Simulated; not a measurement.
# AlBNH2F2 at 2 levels of theory: results, times and hardware

AlBNH2F2 has 7 atoms, and is taken here with a charge of +1 and with spin multiplicity 1. A run at the CCSD(T)/def2-SVP level (84 basis functions) finished in 6.3 s, on 1 thread of an Arm Neoverse V2. Every run below took under ten seconds.

Neighbour distances include: Al–F 1.91 Å, Al–N 1.79 Å, Al–B 2.36 Å, B–F 1.28 to 1.49 Å. Single points, run with an electronic-structure code. Each run used 1 thread of an Arm Neoverse V2.

| Method | Basis | Energy (hartree) | Correlation energy (hartree) | Wall time | Notes |
| --- | --- | --- | --- | --- | --- |
| MP2 | def2-TZVPP (194 functions) | −522.01266 | −0.84711 | 5.7 s | 9 frozen orbitals |
| CCSD(T) | def2-SVP (84 functions) | −521.42984 | −0.69449 | 6.3 s | 9 frozen orbitals |

No cost ratio is given, since the runs differ in settings.

The CCSD(T)/def2-SVP run was launched with `dft run input.yaml --threads 1 --pin off --max-ram 2610MiB --events-out events.jsonl --progress --plain --runs-dir runs`.

Times are wall-clock times, each measured once on a host shared with other jobs, which makes it rough. The times of the program are those of a development build of December 2026. Unless noted, its times include a search for a lower state from other starts. Results belong to these settings; their convergence is not shown here.
